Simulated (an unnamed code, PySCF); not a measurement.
# How long does CCSD(T) take for C4H8S3?

C4H8S3 (SMILES CSC1SCCS1) has 15 atoms, and is taken here as neutral and with spin multiplicity 1. A run at the CCSD(T)/def2-SVP level (150 basis functions) took 27 s in the unnamed code, on 4 threads of an Arm Neoverse V1.

Neighbour distances: C–S 1.82 to 1.86 Å, C–C 1.52 Å, C–H 1.10 Å. Single points, run with the unnamed code. Each one ran with 4 threads of an Arm Neoverse V1.

| Method | Basis | Energy (hartree) | Correlation energy (hartree) | Wall time | Notes |
| --- | --- | --- | --- | --- | --- |
| MP2 | def2-TZVPP (362 functions) | −1350.01344 | −1.21545 | 11 s | 19 frozen orbitals |
| CCSD(T) | def2-SVP (150 functions) | −1349.27862 | −1.07326 | 27 s | 19 frozen orbitals |

No cost ratio is given, since the runs differ in settings.

Another geometry was used too. Neighbour distances: C–S 1.80 to 1.84 Å, C–C 1.51 Å, C–H 1.08 to 1.09 Å. NMR calculation with field gradients and fields on a grid, computed with PySCF 2.14.0 (with in-house routines). Settings: pcSseg-1 (180 functions); density fitting; PBE0. Result: mean C shielding 140.3 ppm, mean H shielding 28.55 ppm, HOMO–LUMO gap 6.13 eV.

Another geometry was used too. Neighbour distances: C–S 1.80 to 1.84 Å, C–C 1.51 Å, C–H 1.09 Å. Single point, run with the unnamed code. Settings: def2-SVP (150 functions); no search from other starts. r²SCAN-D4 took 2.2 s on 4 threads of an Arm Neoverse V1. Result: energy −1351.14572 hartree.

The CCSD(T)/def2-SVP run was launched with `dft run input.yaml --threads 4 --pin off --max-ram 7830MiB --events-out events.jsonl --progress --plain --runs-dir runs`.

Times are wall-clock times, each measured once on a shared host, where other jobs can slow it. The times of the unnamed code are those of a development build of December 2026. Unless noted, its times include a search for a lower state from other starts. The results hold for the settings shown, and need not be converged.
